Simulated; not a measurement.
# Timings for GeSi2H3Cl: HF and r²SCAN

GeSi2H3Cl has 7 atoms, and is taken here as neutral and with spin multiplicity 1. A run at the r²SCAN-D4/def2-SVP level (101 basis functions) took 1.8 s, on 1 thread of an Intel Xeon 6975P-C (Granite Rapids). Every run below took under ten seconds.

Neighbour distances: Ge–Cl 2.17 Å, Ge–Si 2.51 Å, Si–Si 2.28 Å, Si–H 1.50 Å. No bond of normal length joins GeSi2H2Cl and H, which come within 2.04 Å. Single points, computed with an electronic-structure code. Hardware for each run: 1 thread of an Intel Xeon 6975P-C (Granite Rapids).

| Method | Basis | Energy (hartree) | HOMO–LUMO gap (eV) | Wall time | Notes |
| --- | --- | --- | --- | --- | --- |
| r²SCAN-D4 | def2-SVP (101 functions) | −3117.22006 | 0.92 | 1.8 s | no search from other starts |
| HF | STO-3G (48 functions) | −3079.12031 | – | 0.36 s |  |

No cost ratio is given, since the runs differ in settings.

The r²SCAN-D4/def2-SVP run was launched with `dft run input.yaml --threads 1 --pin off --max-ram 2610MiB --events-out events.jsonl --progress --plain --runs-dir runs`.

Each time is the wall time of a single run on a host shared with other jobs, which makes it rough. The times of the program are those of a development build of December 2026. Unless noted, its times include a search for a lower state from other starts. The results hold for the settings shown, and need not be converged.
